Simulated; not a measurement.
Timings for Si3H6O: r²SCAN and PBE0

Si3H6O (SMILES O1[SiH2][SiH2][SiH2]1) has 10 atoms, and is taken here as neutral and with spin multiplicity 3, which need not be its ground state. A run at the PBE0/def2-TZVPD level (223 basis functions) finished in 2.0 min, on 2 threads of an AMD EPYC (Zen 3). Every run below took under five minutes.

Neighbour distances: Si–Si 2.37 Å, Si–O 1.70 Å, Si–H 1.49 Å. Single point, run with an electronic-structure code. Settings: def2-TZVPD (223 functions); unrestricted. PBE0 took 2.0 min on 2 threads of an AMD EPYC (Zen 3). Result: energy −946.81164 hartree.

Another geometry was used too. Neighbour distances: Si–Si 2.34 Å, Si–O 1.66 Å, Si–H 1.46 to 1.47 Å. Single point, computed with an electronic-structure code. Settings: def2-SVP (98 functions); unrestricted; no search from other starts. r²SCAN-D4 took 12 s on 2 threads of an AMD EPYC (Zen 3). Result: energy −946.71798 hartree.

The PBE0/def2-TZVPD run was launched with:
    dft run input.yaml --threads 2 --pin off --max-ram 4350MiB --events-out events.jsonl --progress --plain --runs-dir runs

Times are wall-clock times, each measured once on a host shared with other jobs, which makes it rough. The program was a development build of December 2026, and later builds may differ in speed. Unless noted, its times include a search for a lower state from other starts. Results belong to these settings; their convergence is not shown here.
